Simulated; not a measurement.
# C6H6FNS: results and run times by method

C6H6FNS (SMILES CC(=S)C(F)=CCC#N) has 15 atoms, and is taken here as neutral and with spin multiplicity 1. A run at the CCSD(T)/def2-SVP level (160 basis functions) needed 5.0 min, on 2 threads of an AMD EPYC (Zen 3). Every run below took under ten minutes.

Neighbour distances include: C–S 1.64 Å, C–F 1.35 Å, C–N 1.16 Å, C–C 1.34 to 1.50 Å. Single points, computed with an electronic-structure code. Hardware for each run: 2 threads of an AMD EPYC (Zen 3).
- MP2 (def2-TZVPP, 374 functions; 13 frozen orbitals): 93 s; energy −783.79010 hartree, correlation energy −1.56174 hartree
- CCSD(T) (def2-SVP, 160 functions; 13 frozen orbitals): 5.0 min; energy −783.01375 hartree, correlation energy −1.36662 hartree

No ratio is drawn from the two times, since the runs differ in settings.

Another geometry was used too. Neighbour distances include: C–S 1.64 Å, C–F 1.36 Å, C–N 1.14 Å, C–C 1.34 to 1.49 Å. Single point, run with an electronic-structure code. Settings: def2-SVP (160 functions); no search from other starts. r²SCAN-D4 took 11 s on 2 threads of an AMD EPYC (Zen 3). Result: energy −784.32541 hartree, HOMO–LUMO gap 1.93 eV.

The CCSD(T)/def2-SVP run was launched with `dft run input.yaml --threads 2 --pin off --max-ram 5220MiB --events-out events.jsonl --progress --plain --runs-dir runs`.

Each time is the wall time of a single run on a shared host, where other jobs can slow it. The program was a development build of December 2026, and later builds may differ in speed. Unless noted, its times include a search for a lower state from other starts. Results belong to these settings; their convergence is not shown here.
